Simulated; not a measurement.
# The cost of calculations on SrAl31HO48

The system is a supercell of composition SrAl31HO48 with a charge of +1 per cell. A run at the HSE06 level (81 atoms, 1×1×1 k mesh) needed 1.9 min, on 8 threads of an Intel Xeon Platinum 8488C (Sapphire Rapids), building on an earlier run.

Cell: 81 atoms, edges of 10.361 Å, angles of 55.3°, 8.65 Å³ per atom. Single points with forces, computed with an electronic-structure code. Settings: spin-polarised; total moment held. Each run used 8 threads of an Intel Xeon Platinum 8488C (Sapphire Rapids).

| Method | Basis | k mesh | Gap (eV) | Largest force (eV/Å) | Net moment (μB) | Wall time | Notes |
| --- | --- | --- | --- | --- | --- | --- | --- |
| PBE | PAW (an earlier set), 420 eV | 2×2×2 shifted | 0.03 | 0.264 | 1.00 | 62 s | started from an earlier run; also populations, field gradients and analysis of states |
| r²SCAN | PAW (an earlier set), 500 eV | 1×1×1 | 0.50 | 0.447 | 1.00 | 17 s |  |
| HSE06 | PAW (an earlier set), 420 eV | 1×1×1 | 1.00 | 0.576 | 1.00 | 1.9 min | started from an earlier run; also populations, field gradients and analysis of states |

No ratio to PBE is drawn for r²SCAN or HSE06, since the runs differ in settings. At one k point in this cell, the results of HSE06 may be off.

The HSE06 run was launched with `dft run input.yaml --threads 8 --pin off --max-ram 19783MiB --backend cpu --events-out ev --progress --plain --runs-dir out`.

Times are wall-clock times, each measured once on a host shared with other jobs, which makes it rough. The times of the program are those of a development build of December 2026. With spin, its times can include a search for a lower state. Gaps lie between the cell's highest filled and lowest empty level on the k mesh. The 1×1×1 mesh is coarse, and a denser one would cost more. Results belong to these settings; their convergence is not shown here.
